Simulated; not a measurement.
# How long does r²SCAN take for CH10AsBSi?

CH10AsBSi (SMILES [BH3-][AsH2+]C[SiH3]) has 14 atoms, and is taken here as neutral and with spin multiplicity 1. A run at the r²SCAN-D4/def2-SVP level (128 basis functions) took 7.5 s, on 2 threads of an Intel Xeon at 2.5 GHz (Skylake/Cascade Lake). Every run below took under ten seconds.

Neighbour distances include: C–As 1.95 Å, B–As 2.04 Å, Si–C 1.91 Å, As–H 1.49 to 1.50 Å. Single points, run with an electronic-structure code. Each run used 2 threads of an Intel Xeon at 2.5 GHz (Skylake/Cascade Lake).
- r²SCAN-D4 (def2-SVP, 128 functions; no search from other starts): 7.5 s; energy −2593.80631 hartree
- HF (STO-3G, 47 functions): 1.6 s; energy −2562.48707 hartree

No ratio is drawn from the two times, since the runs differ in settings.

The r²SCAN-D4/def2-SVP run was launched with `dft run input.yaml --threads 2 --pin off --max-ram 4350MiB --events-out events.jsonl --progress --plain --runs-dir runs`.

Each time is the wall time of a single run on a shared host, where other jobs can slow it. The times of the program are those of a development build of December 2026. Unless noted, its times include a search for a lower state from other starts. The results hold for the settings shown, and need not be converged.
